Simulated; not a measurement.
# Timings for CH5GeNZn: HF and r²SCAN

CH5GeNZn has 9 atoms, and is taken here as neutral and with spin multiplicity 1. A run at the r²SCAN-D4/def2-SVP level (116 basis functions) took 1.6 s, on 2 threads of an Intel Xeon 6975P-C (Granite Rapids). Every run below took under ten seconds.

Neighbour distances include: Zn–Ge 2.38 Å, Ge–C 2.05 Å, C–N 1.46 Å, Ge–H 1.63 Å. Single points, computed with an electronic-structure code. Hardware for each run: 2 threads of an Intel Xeon 6975P-C (Granite Rapids).
- r²SCAN-D4 (def2-SVP, 116 functions; no search from other starts): 1.6 s; energy −3951.54178 hartree, HOMO–LUMO gap 1.13 eV
- HF (STO-3G, 51 functions): 1.7 s; energy −3902.98606 hartree

No ratio is drawn from the two times, since the runs differ in settings.

The r²SCAN-D4/def2-SVP run was launched with `dft run input.yaml --threads 2 --pin off --max-ram 4350MiB --events-out events.jsonl --progress --plain --runs-dir runs`.

Times are wall-clock times, each measured once on a shared host, where other jobs can slow it. The times of the program are those of a development build of December 2026. Unless noted, its times include a search for a lower state from other starts. The results hold for the settings shown, and need not be converged.
